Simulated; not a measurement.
# How long does r²SCAN take for BaSrSn2O6?

The system is a crystal of composition BaSrSn2O6. A run at the r²SCAN level (10 atoms, 6×6×6 k mesh) needed 67 s, on 2 threads of an Arm Neoverse N1.

Cell: 10 atoms, space group Fm-3m, edges of 5.871 Å, angles of 60°, 14.31 Å³ per atom. Single points with forces and stress, computed with an electronic-structure code. Settings: no spin polarisation.

| Method | Basis | k mesh | Gap (eV) | Pressure (GPa) | Wall time | Hardware | Notes |
| --- | --- | --- | --- | --- | --- | --- | --- |
| PBE | PAW, 420 eV | 4×4×4 | 0.65 | −1.0 | 3.9 s | 1 thread, Arm Neoverse V2 |  |
| r²SCAN | PAW, 500 eV | 6×6×6 | 1.35 | −5.9 | 67 s | 2 threads, Arm Neoverse N1 | also Bader charges and fields on a grid |

No ratio is drawn from the two times, since the runs differ in hardware and settings.

The r²SCAN run was launched with `dft run input.yaml --threads 2 --pin off --max-ram 4096MiB --backend cpu --events-out ev --progress --plain --runs-dir out`.

Times are wall-clock times, each measured once on a shared host, where other jobs can slow it. The times of the program are those of a development build of December 2026. Gaps are read on the k mesh, which can miss the band edges. The results hold for the settings shown, and need not be converged.
